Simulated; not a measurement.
# BSiH3OClF: results and run times by method

BSiH3OClF (SMILES O[SiH2]B(F)Cl) has 8 atoms, and is taken here as neutral and with spin multiplicity 1. A run at the CCSD(T)/def2-TZVPP level (219 basis functions) finished in 2.6 min, on 2 threads of an Arm Neoverse V1. Every run below took under five minutes.

Neighbour distances include: Si–O 1.65 Å, B–Cl 1.76 Å, B–Si 2.03 Å, B–F 1.31 Å. Single points, computed with an electronic-structure code. Each run used 2 threads of an Arm Neoverse V1.

| Method | Basis | Energy (hartree) | Correlation energy (hartree) | HOMO–LUMO gap (eV) | Dipole (D) | Wall time | Notes |
| --- | --- | --- | --- | --- | --- | --- | --- |
| LDA | def2-TZVPP (219 functions) | −947.54891 | – | 4.24 | – | 1.8 s |  |
| BLYP-D4 | def2-TZVPP (219 functions) | −951.63420 | – | 4.47 | – | 3.0 s |  |
| B97M-V | def2-TZVPP (219 functions) | −951.41801 | – | 4.98 | – | 13 s |  |
| r²SCAN-D4 | def2-TZVPP (219 functions) | −951.51025 | – | 4.95 | 0.71 | 7.0 s | also forces |
| HSE06-D4 | def2-TZVPP (219 functions) | −951.15531 | – | 5.91 | – | 4.7 s |  |
| PBE0-D4 | def2-TZVPP (219 functions) | −951.17900 | – | 6.70 | – | 4.3 s |  |
| r²SCANh-D4 | def2-TZVPP (219 functions) | −951.49670 | – | 5.79 | – | 8.0 s |  |
| PBE-QIDH | def2-TZVPP (219 functions) | −950.98169 | – | – | – | 8.0 s | 13 frozen orbitals |
| MP2 | def2-QZVPP (401 functions) | −950.41935 | −0.96985 | – | – | 25 s | 13 frozen orbitals |
| RPA@PBE | def2-TZVPP (219 functions) | −950.78735 | −1.43436 | – | – | 8.0 s | 13 frozen orbitals |
| CCSD(T) | def2-TZVPP (219 functions) | −950.38111 | −0.96261 | – | – | 2.6 min | 13 frozen orbitals |

On like hardware and at like settings, PBE-QIDH/def2-TZVPP took about 4.5 times as long as LDA/def2-TZVPP, RPA@PBE/def2-TZVPP about 4.5 times and CCSD(T)/def2-TZVPP about 85 times. No ratio to LDA/def2-TZVPP is drawn for r²SCAN-D4/def2-TZVPP or MP2/def2-QZVPP, since the runs differ in settings.

The CCSD(T)/def2-TZVPP run was launched with `dft run in.yaml --threads 2 --pin off --events-out ev --progress --plain --max-ram 4352MiB`.

Times are wall-clock times, each measured once on a host shared with other jobs, which makes it rough. The times of the program are those of a development build of December 2026. Unless noted, its times include a search for a lower state from other starts. The results hold for the settings shown, and need not be converged.
